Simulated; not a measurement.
# Timings for SiH2SeO: PBE, CCSD(T) and more

SiH2SeO (SMILES O[SiH]=[Se]) has 5 atoms, and is taken here as neutral and with spin multiplicity 1. A run at the CCSD(T)/def2-TZVPP level (149 basis functions) needed 32 s, on 2 threads of an Arm Neoverse V1. Every run below took under a minute.

Neighbour distances: Si–Se 2.06 Å, Si–O 1.63 Å, Si–H 1.48 Å, O–H 0.96 Å. Single points, run with an electronic-structure code. Settings: def2-TZVPP (149 functions). Each one ran with 2 threads of an Arm Neoverse V1.
- PBE-D4: 1.7 s; energy −2766.99700 hartree
- r²SCAN-D4: 3.7 s; energy −2767.50948 hartree
- B3LYP-D4: 2.6 s; energy −2767.64399 hartree
- PBE0-D4: 2.5 s; energy −2767.09751 hartree, HOMO–LUMO gap 5.13 eV
- ωB97M-V: 9.0 s; energy −2767.40440 hartree
- CCSD(T) (15 frozen orbitals): 32 s; energy −2765.57256 hartree, correlation energy −0.65618 hartree

With matching settings and hardware, r²SCAN-D4 took about 2.2 times as long as PBE-D4, ωB97M-V about 5.3 times and CCSD(T) about 19 times.

The CCSD(T) run was launched with `dft run in.yaml --threads 2 --pin off --events-out ev --progress --plain --max-ram 4352MiB`.

Each time is the wall time of a single run on a shared host, where other jobs can slow it. The program was a development build of December 2026, and later builds may differ in speed. Unless noted, its times include a search for a lower state from other starts. Results belong to these settings; their convergence is not shown here.
